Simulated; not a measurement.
Timings for C3HF2NO: r²SCAN, CCSD(T) and more

C3HF2NO (SMILES Fc1conc1F) has 8 atoms, and is taken here as neutral and with spin multiplicity 1. A run at the CCSD(T)/def2-SVP level (103 basis functions) finished in 13 s, on 2 threads of an Intel Xeon at 2.7 GHz. Every run below took under a minute.

Neighbour distances include: C–F 1.32 to 1.33 Å, N–O 1.39 Å, C–O 1.35 Å, C–N 1.32 Å. Single points, computed with an electronic-structure code. Each one ran with 2 threads of an Intel Xeon at 2.7 GHz.

Method   Basis                       Energy (hartree)  Correlation energy (hartree)  Wall time  Notes
MP2      def2-TZVPP (231 functions)  −443.83180        −1.38375                      6.9 s      7 frozen orbitals
CCSD(T)  def2-SVP (103 functions)    −443.05485        −1.14709                      13 s       7 frozen orbitals

No ratio is drawn from the two times, since the runs differ in settings.

Another geometry was used too. Neighbour distances include: C–F 1.31 to 1.33 Å, N–O 1.34 Å, C–O 1.33 Å, C–N 1.30 Å. Single point, computed with an electronic-structure code. Settings: def2-SVP (103 functions); no search from other starts. r²SCAN-D4 took 1.6 s on 2 threads of an Intel Xeon at 2.7 GHz. Result: energy −443.93881 hartree.

The CCSD(T)/def2-SVP run was launched with:
    dft run input.yaml --threads 2 --pin off --max-ram 4350MiB --events-out events.jsonl --progress --plain --runs-dir runs

Times are wall-clock times, each measured once on a shared host, where other jobs can slow it. The times of the program are those of a development build of December 2026. Unless noted, its times include a search for a lower state from other starts. Results belong to these settings; their convergence is not shown here.
